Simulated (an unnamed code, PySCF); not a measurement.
# C3H7ClOSi at 3 levels of theory: results, times and hardware

C3H7ClOSi (SMILES ClC1CO[SiH2]C1) has 13 atoms, and is taken here as neutral and with spin multiplicity 1.

Neighbour distances include: C–Cl 1.78 Å, Si–O 1.64 Å, Si–C 1.91 Å, C–O 1.40 Å. Single points, run with the unnamed code. Hardware for each run: 2 threads of an Intel Xeon at 2.7 GHz.

| Method | Basis | Energy (hartree) | Wall time | Notes |
| --- | --- | --- | --- | --- |
| r²SCAN-D4 | def2-SVP (127 functions) | −942.93190 | 2.6 s | no search from other starts |
| HF | STO-3G (45 functions) | −930.37098 | 0.55 s |  |

No cost ratio is given, since the runs differ in settings.

Neighbour distances include: C–Cl 1.78 Å, Si–O 1.64 Å, Si–C 1.91 Å, C–O 1.40 Å. TDDFT calculation with polarisability and fields on a grid, run with PySCF 2.14.0 (with in-house routines). Settings: def2-SVPD (190 functions); density fitting; PBE0 (6 singlets and 2 triplets). Result: lowest singlet excitation 6.68 eV, HOMO–LUMO gap 8.06 eV.

The r²SCAN-D4/def2-SVP run was launched with `dft run input.yaml --threads 2 --pin off --max-ram 4350MiB --events-out events.jsonl --progress --plain --runs-dir runs`.

Each time is the wall time of a single run on a host shared with other jobs, which makes it rough. The unnamed code was a development build of December 2026, and later builds may differ in speed. Unless noted, its times include a search for a lower state from other starts. The results hold for the settings shown, and need not be converged.
